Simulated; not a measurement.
PtAl: results and run times by method

The system is a crystal of composition PtAl. A run at the r²SCAN level (8 atoms, 6×8×6 k mesh) needed 59 s, on 1 thread of an Intel Xeon Platinum 8375C (Ice Lake). Every run below took under five minutes.

Starting cell: 8 atoms, space group Pnma, edges of 5.476, 4.110 and 5.580 Å, angles of 90°, 15.70 Å³ per atom. Relaxation of cell and atoms, run with an electronic-structure code. Settings: plane waves to 420 eV with PAW; a 6×8×6 k mesh; no spin polarisation. PBE took 2.2 min on 1 thread of an Intel Xeon Platinum 8375C (Ice Lake). Result: relaxed volume 15.66 Å³/atom, no gap.

Another cell: 8 atoms, space group Pnma, edges of 5.476, 4.127 and 5.542 Å, angles of 90°, 15.66 Å³ per atom. Single point with forces and stress, computed with an electronic-structure code. Settings: plane waves to 500 eV with PAW; a 6×8×6 k mesh; no spin polarisation. r²SCAN took 59 s on 1 thread of an Intel Xeon Platinum 8375C (Ice Lake). Result: no gap, pressure −3.9 GPa, largest force 0.132 eV/Å.

The r²SCAN run was launched with:
    dft run input.yaml --threads 1 --pin off --max-ram 2560MiB --backend cpu --events-out ev --progress --plain --runs-dir out

Times are wall-clock times, each measured once on a host shared with other jobs, which makes it rough. The times of the program are those of a development build of December 2026. The results hold for the settings shown, and need not be converged.
